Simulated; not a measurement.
# InSiH2OBrF2: results and run times by method

InSiH2OBrF2 (SMILES F[Si](F)(Br)[O][InH2]) has 8 atoms, and is taken here as neutral and with spin multiplicity 1. A run at the CCSD(T)/def2-TZVPP level (261 basis functions) took 15 s, on one NVIDIA H100 GPU and 2 threads of an AMD EPYC 7R13 (Zen 3).

Neighbour distances include: In–O 2.02 Å, Si–Br 2.21 Å, Si–F 1.58 Å, Si–O 1.58 Å. Single points, run with an electronic-structure code. Settings: core potential.

| Method | Basis | Energy (hartree) | Correlation energy (hartree) | HOMO–LUMO gap (eV) | Dipole (D) | Wall time | Hardware | Notes |
| --- | --- | --- | --- | --- | --- | --- | --- | --- |
| LDA | def2-TZVPP (261 functions) | −3323.45034 | – | 4.22 | – | 2.9 s | 2 threads, AMD EPYC 7R13 (Zen 3) |  |
| BLYP-D4 | def2-TZVPP (261 functions) | −3330.25217 | – | 4.15 | – | 5.5 s | 2 threads, AMD EPYC 7R13 (Zen 3) |  |
| B97M-V | def2-TZVPP (261 functions) | −3329.66213 | – | 4.74 | – | 15 s | 2 threads, AMD EPYC 7R13 (Zen 3) |  |
| r²SCAN-D4 | def2-TZVPP (261 functions) | −3330.20530 | – | 4.95 | 4.65 | 10 s | 2 threads, AMD EPYC 7R13 (Zen 3) | also forces |
| HSE06-D4 | def2-TZVPP (261 functions) | −3329.58463 | – | 5.64 | – | 9.5 s | 2 threads, AMD EPYC 7R13 (Zen 3) |  |
| PBE0-D4 | def2-TZVPP (261 functions) | −3329.59955 | – | 6.40 | – | 10 s | 2 threads, AMD EPYC 7R13 (Zen 3) |  |
| r²SCAN0-D4 | def2-TZVPP (261 functions) | −3330.12861 | – | 6.83 | – | 14 s | 2 threads, AMD EPYC 7R13 (Zen 3) |  |
| B2PLYP | def2-TZVPP (261 functions) | −3329.42197 | – | – | – | 16 s | 2 threads, AMD EPYC 7R13 (Zen 3) | 21 frozen orbitals |
| MP2 | def2-QZVPP (472 functions) | −3327.93045 | −1.98698 | – | – | 7.5 s | 1 × NVIDIA H100 + 2 threads, AMD EPYC 7R13 (Zen 3) | 21 frozen orbitals |
| RPA@PBE | def2-TZVPP (261 functions) | −3327.85866 | −2.08510 | – | – | 13 s | 2 threads, AMD EPYC 7R13 (Zen 3) | 21 frozen orbitals |
| CCSD(T) | def2-TZVPP (261 functions) | −3327.32407 | −1.45516 | – | – | 15 s | 1 × NVIDIA H100 + 2 threads, AMD EPYC 7R13 (Zen 3) | 21 frozen orbitals |

With matching settings and hardware, PBE0-D4/def2-TZVPP took about 3.5 times as long as LDA/def2-TZVPP, B2PLYP/def2-TZVPP about 5.4 times and RPA@PBE/def2-TZVPP about 4.4 times. No ratio to LDA/def2-TZVPP is drawn for r²SCAN-D4/def2-TZVPP, MP2/def2-QZVPP or CCSD(T)/def2-TZVPP, since the runs differ in hardware or settings.

The CCSD(T)/def2-TZVPP run was launched with `dft run in.yaml --threads 2 --pin off --events-out ev --progress --plain --max-ram 32768MiB --backend cuda --devices 0, --max-vram 18GiB`.

Times are wall-clock times, each measured once on a host shared with other jobs, which makes it rough. Other jobs may have used the GPU too. The times of the program are those of a development build of December 2026. Unless noted, its times include a search for a lower state from other starts. Results belong to these settings; their convergence is not shown here.
